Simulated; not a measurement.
# C4H3F3O at 3 levels of theory: results, times and hardware

C4H3F3O (SMILES FC1=COC(F)(F)C1) has 11 atoms, and is taken here as neutral and with spin multiplicity 1. A run at the CCSD(T)/def2-SVP level (127 basis functions) finished in 42 s, on 2 threads of an Intel Xeon at 2.7 GHz. Every run below took under a minute.

Neighbour distances: C–F 1.33 to 1.35 Å, C–O 1.38 to 1.39 Å, C–C 1.33 to 1.54 Å, C–H 1.09 to 1.10 Å. Single points, computed with an electronic-structure code. Each run used 2 threads of an Intel Xeon at 2.7 GHz.
- MP2 (def2-TZVPP, 290 functions; 8 frozen orbitals): 19 s; energy −528.18608 hartree, correlation energy −1.59751 hartree
- CCSD(T) (def2-SVP, 127 functions; 8 frozen orbitals): 42 s; energy −527.26393 hartree, correlation energy −1.31539 hartree

No ratio is drawn from the two times, since the runs differ in settings.

Another geometry was used too. Neighbour distances: C–F 1.33 to 1.35 Å, C–O 1.38 Å, C–C 1.33 to 1.54 Å, C–H 1.07 to 1.09 Å. Single point, run with an electronic-structure code. Settings: def2-SVP (127 functions); no search from other starts. r²SCAN-D4 took 2.6 s on 2 threads of an Intel Xeon at 2.7 GHz. Result: energy −528.30212 hartree.

The CCSD(T)/def2-SVP run was launched with `dft run input.yaml --threads 2 --pin off --max-ram 4350MiB --events-out events.jsonl --progress --plain --runs-dir runs`.

Times are wall-clock times, each measured once on a host shared with other jobs, which makes it rough. The program was a development build of December 2026, and later builds may differ in speed. Unless noted, its times include a search for a lower state from other starts. The results hold for the settings shown, and need not be converged.
